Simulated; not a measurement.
# Timings for GaAlSnH2F2: HF and r²SCAN

GaAlSnH2F2 (SMILES [F][AlH][SnH-][Ga+][F]) has 7 atoms, and is taken here as neutral and with spin multiplicity 1. A run at the r²SCAN-D4/def2-SVP level (114 basis functions) needed 1.4 s, on 2 threads of an Intel Xeon 6975P-C (Granite Rapids). Every run below took under ten seconds.

Neighbour distances include: Ga–Sn 2.70 Å, Al–Sn 2.66 Å, Ga–F 1.78 Å, Al–F 1.70 Å. Single points, run with an electronic-structure code. Hardware for each run: 2 threads of an Intel Xeon 6975P-C (Granite Rapids).

| Method | Basis | Energy (hartree) | HOMO–LUMO gap (eV) | Wall time | Notes |
| --- | --- | --- | --- | --- | --- |
| r²SCAN-D4 | def2-SVP (114 functions) | −2582.07107 | 2.65 | 1.4 s | no search from other starts; core potential |
| HF | STO-3G (66 functions) | −8300.41215 | – | 0.97 s |  |

No ratio is drawn from the two times, since the runs differ in settings.

The r²SCAN-D4/def2-SVP run was launched with `dft run input.yaml --threads 2 --pin off --max-ram 4350MiB --events-out events.jsonl --progress --plain --runs-dir runs`.

Times are wall-clock times, each measured once on a shared host, where other jobs can slow it. The times of the program are those of a development build of December 2026. Unless noted, its times include a search for a lower state from other starts. The results hold for the settings shown, and need not be converged.
